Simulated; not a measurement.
# How long does r²SCAN take for C6H9N?

C6H9N (SMILES C=C1C=NC1CC) has 16 atoms, and is taken here as neutral and with spin multiplicity 1. A run at the r²SCAN-D4/def2-SVP level (143 basis functions) finished in 2.5 s, on 2 threads of an Intel Xeon Platinum 8488C (Sapphire Rapids).

Neighbour distances: C–N 1.29 to 1.49 Å, C–C 1.32 to 1.53 Å, C–H 1.08 to 1.09 Å. Single points, run with an electronic-structure code. Hardware for each run: 2 threads of an Intel Xeon Platinum 8488C (Sapphire Rapids).

| Method | Basis | Energy (hartree) | Wall time | Notes |
| --- | --- | --- | --- | --- |
| r²SCAN-D4 | def2-SVP (143 functions) | −288.33998 | 2.5 s | no search from other starts |
| HF | STO-3G (44 functions) | −283.32020 | 0.30 s |  |

No ratio is drawn from the two times, since the runs differ in settings.

The r²SCAN-D4/def2-SVP run was launched with `dft run input.yaml --threads 2 --pin off --max-ram 5220MiB --events-out events.jsonl --progress --plain --runs-dir runs`.

Each time is the wall time of a single run on a shared host, where other jobs can slow it. The program was a development build of December 2026, and later builds may differ in speed. Unless noted, its times include a search for a lower state from other starts. The results hold for the settings shown, and need not be converged.
